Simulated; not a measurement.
# What PBE and r²SCAN cost for La5N2

The system is a crystal of composition La5N2. A run at the r²SCAN level (7 atoms, 12×12×12 k mesh) took 4.3 min, on 1 thread of an Intel Xeon Platinum 8259CL (Cascade Lake).

Starting cell: 7 atoms, space group R-3m, edges of 16.683 Å, angles of 12.7°, 27.97 Å³ per atom. Relaxation of cell and atoms, run with an electronic-structure code. Settings: plane waves to 420 eV with PAW; a 12×12×12 k mesh; no spin polarisation. PBE took 3.9 min on 4 threads of an Intel Xeon Platinum 8259CL (Cascade Lake). Result: relaxed volume 27.94 Å³/atom, no gap.

Another cell: 7 atoms, space group R-3m, edges of 16.678 Å, angles of 12.7°, 27.94 Å³ per atom. Single point with forces and stress, computed with an electronic-structure code. Settings: plane waves to 500 eV with PAW; a 12×12×12 k mesh; no spin polarisation. r²SCAN took 4.3 min on 1 thread of an Intel Xeon Platinum 8259CL (Cascade Lake). Result: no gap, pressure 0.1 GPa, largest force 0.055 eV/Å.

The r²SCAN run was launched with `dft run input.yaml --threads 1 --pin off --max-ram 2560MiB --backend cpu --events-out ev --progress --plain --runs-dir out`.

Times are wall-clock times, each measured once on a shared host, where other jobs can slow it. The program was a development build of December 2026, and later builds may differ in speed. The results hold for the settings shown, and need not be converged.
